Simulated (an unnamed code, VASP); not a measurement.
# Rb3ScF6: results and run times by method

The system is a crystal of composition Rb3ScF6. A relaxation of cell and atoms at the r²SCAN+rVV10 level (10 atoms, 4×4×4 k mesh) needed 48 s in the unnamed code, on 4 threads of an Arm Neoverse V2.

Starting cell: 10 atoms, space group R-3, edges of 6.386 Å, angles of 62.1°, 19.28 Å³ per atom. Relaxation of cell and atoms, computed with the unnamed code. Settings: plane waves to 500 eV with PAW; a 4×4×4 k mesh; no spin polarisation. r²SCAN+rVV10 took 48 s on 4 threads of an Arm Neoverse V2. Result: relaxed volume 18.93 Å³/atom, gap 7.24 eV.

The cell is the same as at the start above. Single point with forces and stress, computed with VASP 6.6.1. Settings: plane waves to 600 eV with PAW (F, Rb_sv, Sc_sv); a 4×4×4 k mesh; no spin polarisation; PBEsol. Result: gap 6.42 eV, pressure 0.1 GPa, largest force 0.076 eV/Å.

The r²SCAN+rVV10 run was launched with `dft run input.yaml --threads 4 --pin off --max-ram 4608MiB --backend cpu --events-out ev --progress --plain --runs-dir out`.

Times are wall-clock times, each measured once on a host shared with other jobs, which makes it rough. The times of the unnamed code are those of a development build of December 2026. Gaps are read on the k mesh, which can miss the band edges. The results hold for the settings shown, and need not be converged.
